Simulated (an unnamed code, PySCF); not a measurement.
# What PBE and PBE0 cost for C4H6N2O2

C4H6N2O2 (SMILES COCc1ncno1) has 14 atoms, and is taken here as neutral and with spin multiplicity 1. An NMR calculation at the PBE0/pcSseg-1 level (166 basis functions) took 39 s in PySCF, on 1 thread of an Intel Xeon at 2.7 GHz.

Neighbour distances include: N–O 1.36 Å, C–O 1.34 to 1.41 Å, C–N 1.30 to 1.36 Å, C–C 1.50 Å. NMR calculations, computed with PySCF 2.14.0 (with in-house routines). Settings: density fitting.

| Method | Basis | Mean C shielding (ppm) | Mean H shielding (ppm) | HOMO–LUMO gap (eV) | Wall time | Hardware | Notes |
| --- | --- | --- | --- | --- | --- | --- | --- |
| PBE | pcseg-1 (142 functions) | 76.7 | 26.64 | 4.32 | 18 s | 1 thread, Arm Neoverse V2 |  |
| PBE0 | pcSseg-1 (166 functions) | 68.5 | 26.65 | 6.96 | 39 s | 1 thread, Intel Xeon at 2.7 GHz | also field gradients and fields on a grid |

No cost ratio is given, since the runs differ in hardware and settings.

Neighbour distances include: N–O 1.36 Å, C–O 1.34 to 1.41 Å, C–N 1.30 to 1.36 Å, C–C 1.50 Å. Single point, run with the unnamed code. Settings: def2-SVP (142 functions); no search from other starts. r²SCAN-D4 result: energy −415.38424 hartree.

The r²SCAN-D4/def2-SVP run was launched with `dft run input.yaml --threads 4 --pin off --max-ram 7830MiB --events-out events.jsonl --progress --plain --runs-dir runs`.

Each time is the wall time of a single run on a host shared with other jobs, which makes it rough. The unnamed code was a development build of December 2026. Results belong to these settings; their convergence is not shown here.
